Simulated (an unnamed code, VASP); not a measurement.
# How long does r²SCAN take for Cs3SbF6?

The system is a crystal of composition Cs3SbF6. A relaxation of cell and atoms at the r²SCAN+rVV10 level (10 atoms, 6×6×6 k mesh) took 5.0 min in the unnamed code, on 4 threads of an Intel Xeon at 2.5 GHz (Skylake/Cascade Lake).

Starting cell: 10 atoms, space group I4/mmm, edges of 7.127 Å, angles of 120.1°, 120.1° and 89.9°, 25.57 Å³ per atom. Relaxation of cell and atoms, computed with the unnamed code. Settings: plane waves to 500 eV with PAW; a 6×6×6 k mesh; no spin polarisation. r²SCAN+rVV10 took 5.0 min on 4 threads of an Intel Xeon at 2.5 GHz (Skylake/Cascade Lake). Result: relaxed volume 24.57 Å³/atom, gap 3.23 eV.

The cell is the same as at the start above. Single point with forces and stress, computed with VASP 6.6.1. Settings: plane waves to 600 eV with PAW (Cs_sv, F, Sb); a 4×4×4 k mesh; no spin polarisation; PBEsol, with 1 MPI rank on an AMD EPYC (Zen 5). Result: gap 3.07 eV, pressure −0.3 GPa, largest force 0.081 eV/Å.

The r²SCAN+rVV10 run was launched with `dft run input.yaml --threads 4 --pin off --max-ram 4608MiB --backend cpu --events-out ev --progress --plain --runs-dir out`.

Each time is the wall time of a single run on a host shared with other jobs, which makes it rough. The unnamed code was a development build of December 2026, and later builds may differ in speed. Gaps are read on the k mesh, which can miss the band edges. The results hold for the settings shown, and need not be converged.
